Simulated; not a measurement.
What PBE and CCSD(T) cost for Sr2O3

Sr2O3 has 5 atoms, and is taken here with a charge of −1 and with spin multiplicity 4, which need not be its ground state. A run at the CCSD(T)/def2-SVPD level (121 basis functions) finished in 34 s, on 4 threads of an Arm Neoverse V1, building on an earlier run.

Neighbour distances: Sr–Sr 3.62 Å, Sr–O 2.17 to 2.58 Å, O–O 1.32 Å. Single points, computed with an electronic-structure code. Settings: unrestricted; no search from other starts; core potential; started from an earlier run. Each one ran with 4 threads of an Arm Neoverse V1.

Method     Basis                       Energy (hartree)  Correlation energy (hartree)  Wall time  Notes
LDA        def2-TZVPD (186 functions)  −285.46262        –                             2.2 s
PBE-D4     def2-TZVPD (186 functions)  −287.03214        –                             4.2 s
r²SCAN-D4  def2-TZVPD (186 functions)  −287.16993        –                             10 s
HSE06-D4   def2-TZVPD (186 functions)  −286.97726        –                             11 s
PBE0-D4    def2-TZVPD (186 functions)  −286.99009        –                             11 s
ωB97M-V    def2-TZVPD (186 functions)  −287.04065        –                             47 s
MP2        def2-TZVPD (186 functions)  −286.48425        −1.06152                      3.8 s      3 frozen orbitals
RPA@PBE    def2-TZVPD (186 functions)  −286.95794        −1.62294                      7.0 s      3 frozen orbitals
CCSD(T)    def2-SVPD (121 functions)   −285.97520        −0.83597                      34 s       3 frozen orbitals

No ratio to PBE-D4/def2-TZVPD is drawn for the higher levels, because of different settings or a start from an earlier run. The highest filled level lies above zero in at least one run, where the extra charge is then held only by the finite basis.

The CCSD(T)/def2-SVPD run was launched with:
    dft run in.yaml --threads 4 --pin off --events-out ev --progress --plain --max-ram 3916MiB

Each time is the wall time of a single run on a host shared with other jobs, which makes it rough. The times of the program are those of a development build of December 2026. The results hold for the settings shown, and need not be converged.
